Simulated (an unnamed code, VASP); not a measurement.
# Si32C31 at 2 levels of theory: results, times and hardware

The system is a supercell of composition Si32C31 with a charge of −2 per cell. A run at the HSE06 level (63 atoms, 1×1×1 shifted k mesh) finished in 30 s in the unnamed code, on one NVIDIA H100 GPU and 2 threads of an AMD EPYC 7R13 (Zen 3).

Cell: 63 atoms, edges of 8.714 Å, angles of 90°, 10.50 Å³ per atom. Single point with forces, populations and analysis of states, computed with the unnamed code. Settings: plane waves to 420 eV with PAW; a 1×1×1 shifted k mesh; spin-polarised; symmetry off. HSE06 took 30 s on one NVIDIA H100 GPU and 2 threads of an AMD EPYC 7R13 (Zen 3). Result: largest force 0.230 eV/Å.

At one k point in this cell, the results of HSE06 may be off.

Another structure of this composition: 63 atoms, edges of 8.186, 8.186 and 10.129 Å, angles of 90°, 90° and 98.2°, 10.66 Å³ per atom. Single point with forces, stress and fields on a grid, run with VASP 6.6.1. Settings: plane waves to 520 eV with PAW (C, Si); a 2×2×2 shifted k mesh; no spin polarisation; PBE. Result: largest force 0.020 eV/Å.

The HSE06 run was launched with `dft run in.yaml --threads 2 --pin off --max-ram 19000MiB --runs-dir r --events-out ev --progress --plain --backend cuda --devices 0, --max-vram 18GiB`.

Each time is the wall time of a single run on a shared host, where other jobs can slow it. Other jobs may have used the GPU too. The unnamed code was a development build of December 2026, and later builds may differ in speed. With spin, its times can include a search for a lower state. The 1×1×1 mesh is coarse, and a denser one would cost more. The results hold for the settings shown, and need not be converged.
